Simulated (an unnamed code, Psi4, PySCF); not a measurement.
# C6H12 at 17 levels of theory: results, times and hardware

C6H12 (SMILES C1CCCCC1) has 18 atoms, and is taken here as neutral and with spin multiplicity 1. A run at the CCSD(T)/def2-TZVPP level (354 basis functions) finished in 20 s in the unnamed code, on one NVIDIA H100 GPU and 2 threads of an AMD EPYC 7R13 (Zen 3).

Neighbour distances: C–C 1.52 to 1.53 Å, C–H 1.09 to 1.10 Å. Single points, run with the unnamed code. Each run used one NVIDIA H100 GPU and 2 threads of an AMD EPYC 7R13 (Zen 3).

| Method | Basis | Energy (hartree) | Correlation energy (hartree) | HOMO–LUMO gap (eV) | Wall time | Notes |
| --- | --- | --- | --- | --- | --- | --- |
| LDA | def2-TZVPP (354 functions) | −233.71193 | – | 7.03 | 2.8 s |  |
| BLYP-D4 | def2-TZVPP (354 functions) | −235.83244 | – | 7.16 | 3.2 s |  |
| B97M-V | def2-TZVPP (354 functions) | −235.96243 | – | 7.74 | 4.4 s |  |
| r²SCAN-D4 | def2-TZVPP (354 functions) | −235.80515 | – | 8.18 | 3.1 s | also forces |
| HSE06-D4 | def2-TZVPP (354 functions) | −235.65721 | – | 8.57 | 5.5 s |  |
| PBE0-D4 | def2-TZVPP (354 functions) | −235.67349 | – | 9.34 | 3.4 s |  |
| r²SCANh-D4 | def2-TZVPP (354 functions) | −235.79932 | – | 8.91 | 4.0 s |  |
| PBE-QIDH | def2-TZVPP (354 functions) | −235.63359 | – | – | 4.8 s | 6 frozen orbitals |
| MP2 | def2-QZVPP (702 functions) | −235.39793 | −1.10624 | – | 7.5 s | 6 frozen orbitals |
| RPA@PBE | def2-TZVPP (354 functions) | −235.97338 | −1.74678 | – | 3.4 s | 6 frozen orbitals |
| CCSD(T) | def2-TZVPP (354 functions) | −235.42896 | −1.14805 | – | 20 s | 6 frozen orbitals |

No ratio to LDA/def2-TZVPP is drawn for the higher levels, because of different settings or a GPU on a shared host.

Another geometry was used too. Neighbour distances: C–C 1.52 Å, C–H 1.09 to 1.10 Å. Single points, computed with Psi4 1.11. Settings: 6-31G* (108 functions).

| Method | Energy (hartree) | Correlation energy (hartree) | HOMO–LUMO gap (eV) | Notes |
| --- | --- | --- | --- | --- |
| PBE | −235.52818 | – | 8.57 | also forces |
| r²SCAN | −235.71454 | – | 9.34 |  |
| HF | −234.20618 | – | 17.70 | also forces |
| M06-2X | −235.74967 | – | 12.98 | also forces |
| B2PLYP | −235.55951 | – | – | 6 frozen orbitals; density fitting for correlation |
| MP2 | −234.98438 | −0.77820 | – | 6 frozen orbitals |

No ratio to PBE is drawn for the higher levels, because of different hardware or settings or possibly different loads on the hosts.

Another geometry was used too. Neighbour distances: C–C 1.53 Å, C–H 1.10 to 1.11 Å. NMR calculations, run with PySCF 2.14.0 (with in-house routines). Settings: pcSseg-1 (162 functions); density fitting.

| Method | Mean C shielding (ppm) | Mean H shielding (ppm) | HOMO–LUMO gap (eV) |
| --- | --- | --- | --- |
| PBE | 148.9 | 29.76 | 7.69 |
| BHandHLYP | 155.4 | 30.16 | 11.84 |

The CCSD(T)/def2-TZVPP run was launched with `dft run in.yaml --threads 2 --pin off --events-out ev --progress --plain --max-ram 22528MiB --backend cuda --devices 0, --max-vram 18GiB`.

Times are wall-clock times, each measured once on a host shared with other jobs, which makes it rough. Other jobs may have used the GPU too. The times of the unnamed code are those of a development build of December 2026. Unless noted, its times include a search for a lower state from other starts. Results belong to these settings; their convergence is not shown here.
